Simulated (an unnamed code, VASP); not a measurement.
CrCo: results and run times by method

The system is a crystal of composition CrCo. A relaxation of cell and atoms at the r²SCAN level (2 atoms, 6×6×6 k mesh) needed 32 s in the unnamed code, on 1 thread of an Arm Neoverse V1.

Starting cell: 2 atoms, space group Pm-3m, edges of 2.909 Å, angles of 90°, 12.31 Å³ per atom. Relaxation of cell and atoms, run with the unnamed code. Further output: populations. Settings: plane waves to 500 eV with PAW; a 6×6×6 k mesh; spin-polarised. r²SCAN took 32 s on 1 thread of an Arm Neoverse V1. Result: relaxed volume 11.37 Å³/atom, no gap, net moment 3.03 μB.

Another cell: 2 atoms, space group Pm-3m, edges of 2.851 Å, angles of 90°, 11.59 Å³ per atom. Single point with populations, computed with VASP 6.6.1. Settings: plane waves to 520 eV with PAW (Co, Cr_pv); a 13×13×13 k mesh; spin-polarised; PBE. Result: no gap, pressure −0.6 GPa, net moment 2.96 μB.

The r²SCAN run was launched with:
    dft run input.yaml --threads 1 --pin off --max-ram 2560MiB --backend cpu --events-out ev --progress --plain --runs-dir out

Times are wall-clock times, each measured once on a shared host, where other jobs can slow it. The times of the unnamed code are those of a development build of December 2026. With spin, its times can include a search for a lower state. Some runs may not have reached the lowest state. Results belong to these settings; their convergence is not shown here.
